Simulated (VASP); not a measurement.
**BaOs: elastic constants with PBEsol**

BaOs:

```
CELL_PARAMETERS angstrom
3.63051 0.00000 0.00000
0.00000 3.63051 0.00000
0.00000 0.00000 3.63051
ATOMIC_POSITIONS crystal
Ba 0.00000 0.00000 0.00000
Os 0.50000 0.50000 0.50000
```

```json
{
  "Program": "VASP 6.6.1",
  "Task": "elastic constants",
  "Functional": "PBEsol",
  "Potentials or basis": "VASP PAW PBE potentials, release 64 (Ba_sv, Os)",
  "Cutoff": "600 eV",
  "k mesh": "8 × 8 × 8",
  "Occupations": "gaussian, width 0.05 eV",
  "Spin": "no spin polarisation",
  "Dipole correction": "no",
  "Ions in elastic constants": "relaxed",
  "Further INCAR settings": "ALGO = Normal; EDIFF = 1e-08; IBRION = 6; POTIM = 0.015; NSW = 1; ISIF = 3"
}
```

```
Elastic constants C11, C12, C44 : 86, 71, 9 GPa
Voigt bulk modulus              : 76 GPa
Highest phonon frequency at Γ   : 129 cm⁻¹
```

Phonon frequencies in cm⁻¹ (negative: imaginary):
```csv
q point,frequencies
"(0.000, 0.000, 0.000)",0 0 0 129 129 129
```

Elastic tensor in Voigt notation (GPa, in the Cartesian axes of the cell as first typed):
```
86 71 71  0  0  0
71 86 71  0  0  0
71 71 86  0  0  0
 0  0  0  9  0  0
 0  0  0  0  9  0
 0  0  0  0  0  9
```

Clamped-ion elastic tensor (GPa):
```
86 71 71  0  0  0
71 86 71  0  0  0
71 71 86  0  0  0
 0  0  0  9  0  0
 0  0  0  0  9  0
 0  0  0  0  0  9
```

It took 7.1 min on 1 thread of Intel Xeon 8481C, with other jobs on the host, peak memory 0.38 GiB.

Note on the elastic constants: the cell is under a pressure of 2.7 GPa, the mean of the first three numbers on the first "in kB" line of OUTCAR. By convention, VASP's IBRION = 6 tables give the curvature of the energy in logarithmic strain, while the moduli and stability follow from the slopes of stress against strain. In a stressed cell the two differ by the pressure in the nine constants of the upper-left block (C11, C12, …, C33). So 2.7 GPa was added to those nine, and the others, such as C44, are unchanged. That makes C11 86 GPa in place of 83, and the Voigt bulk modulus 76 GPa in place of 73.

Caveat: the cell is under stress, which shifts elastic constants; the PAW data sets were made with another functional, which shifts forces and pressure a little.
